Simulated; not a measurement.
# CH6B2O2 at 2 levels of theory: results, times and hardware

CH6B2O2 (SMILES BOCOB) has 11 atoms, and is taken here as neutral and with spin multiplicity 1. A run at the r²SCAN-D4/def2-SVP level (100 basis functions) took 1.4 s, on 2 threads of an Arm Neoverse V2.

Neighbour distances: C–O 1.39 to 1.40 Å, B–O 1.32 to 1.33 Å, C–H 1.10 Å, B–H 1.17 to 1.18 Å. Single points, computed with an electronic-structure code. Hardware for each run: 2 threads of an Arm Neoverse V2.
- r²SCAN-D4 (def2-SVP, 100 functions; no search from other starts): 1.4 s; energy −241.57911 hartree
- HF (STO-3G, 31 functions): 0.12 s; energy −237.41067 hartree

No cost ratio is given, since the runs differ in settings.

The r²SCAN-D4/def2-SVP run was launched with `dft run input.yaml --threads 2 --pin off --max-ram 4350MiB --events-out events.jsonl --progress --plain --runs-dir runs`.

Each time is the wall time of a single run on a host shared with other jobs, which makes it rough. The times of the program are those of a development build of December 2026. Unless noted, its times include a search for a lower state from other starts. Results belong to these settings; their convergence is not shown here.
